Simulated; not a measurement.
# The cost of calculations on Si19N24

The system is a supercell of composition Si19N24 with a charge of +1 per cell. A run at the HSE06 level (43 atoms, 1×1×1 shifted k mesh) needed 7.5 s, on one NVIDIA GB200 GPU and 8 threads of an Arm Neoverse V2. Every run below took under ten seconds.

Cell: 43 atoms, edges of 7.625, 7.625 and 8.731 Å, angles of 90°, 90° and 120°, 10.22 Å³ per atom. Single point with forces, populations and analysis of states, computed with an electronic-structure code. Settings: plane waves to 420 eV with PAW; a 1×1×1 shifted k mesh; spin-polarised; symmetry off. HSE06 took 7.5 s on one NVIDIA GB200 GPU and 8 threads of an Arm Neoverse V2. Result: gap 2.13 eV, largest force 0.109 eV/Å, net moment 1.00 μB.

Starting cell: 43 atoms, edges of 7.625, 7.625 and 8.731 Å, angles of 90°, 90° and 120°, 10.22 Å³ per atom. Its atoms' positions may differ from those above. Relaxation of the atoms, run with an electronic-structure code. Further output: populations. Settings: plane waves to 420 eV with PAW; a 1×1×1 shifted k mesh; spin-polarised; symmetry off. PBEsol took 5.8 s on one NVIDIA GB200 GPU and 8 threads of an Arm Neoverse V2. Result: gap 0.89 eV, net moment 1.00 μB.

The HSE06 run was launched with `dft run in.yaml --threads 8 --pin off --max-ram 118750MiB --runs-dir r --events-out ev --progress --plain --backend cuda --devices 0, --max-vram 170GiB`.

Each time is the wall time of a single run on a shared host, where other jobs can slow it. Other jobs may have used the GPU too. The times of the program are those of a development build of December 2026. With spin, its times can include a search for a lower state. Gaps lie between the cell's highest filled and lowest empty level on the k mesh. The 1×1×1 mesh is coarse, and a denser one would cost more. Results belong to these settings; their convergence is not shown here.
